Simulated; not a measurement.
# YTlTe2: results and run times by method

The system is a crystal of composition YTlTe2. A run at the G₀W₀@PBE level (4 atoms, 4×4×4 k mesh) took 22 min, on 2 threads of an Arm Neoverse V2.

Starting cell: 4 atoms, space group R-3m, edges of 8.530 Å, angles of 30.3°, 35.00 Å³ per atom. Relaxations of cell and atoms, run with an electronic-structure code. Settings: a 9×9×9 k mesh; no spin polarisation.

| Method | Basis | Relaxed volume (Å³/atom) | Gap (eV) | Wall time | Hardware |
| --- | --- | --- | --- | --- | --- |
| PBE | PAW, 420 eV | 35.23 | 0.73 | 2.1 min | 1 thread, Arm Neoverse V1 |
| r²SCAN | PAW, 500 eV | 34.93 | 0.98 | 1.7 min | 1 thread, Arm Neoverse V2 |

No ratio is drawn from the two times, since the runs differ in hardware and settings.

Another cell: 4 atoms, space group R-3m, edges of 8.547 Å, angles of 30.2°, 34.98 Å³ per atom. Single point, computed with an electronic-structure code. Settings: plane waves to 420 eV with PAW; a 4×4×4 k mesh; no spin polarisation. G₀W₀@PBE (526 empty bands; screening to 140 eV; contour deformation) took 22 min on 2 threads of an Arm Neoverse V2. Result: gap 1.37 eV.

The 1.37 eV of G₀W₀@PBE is a quasiparticle gap; its starting point has 0.63 eV.

The G₀W₀@PBE run was launched with `dft run input.yaml --threads 2 --pin off --max-ram 3686MiB --backend cpu --events-out ev --progress --plain --runs-dir out`.

Each time is the wall time of a single run on a shared host, where other jobs can slow it. The program was a development build of December 2026, and later builds may differ in speed. Gaps are read on the k mesh, which can miss the band edges. The results hold for the settings shown, and need not be converged.
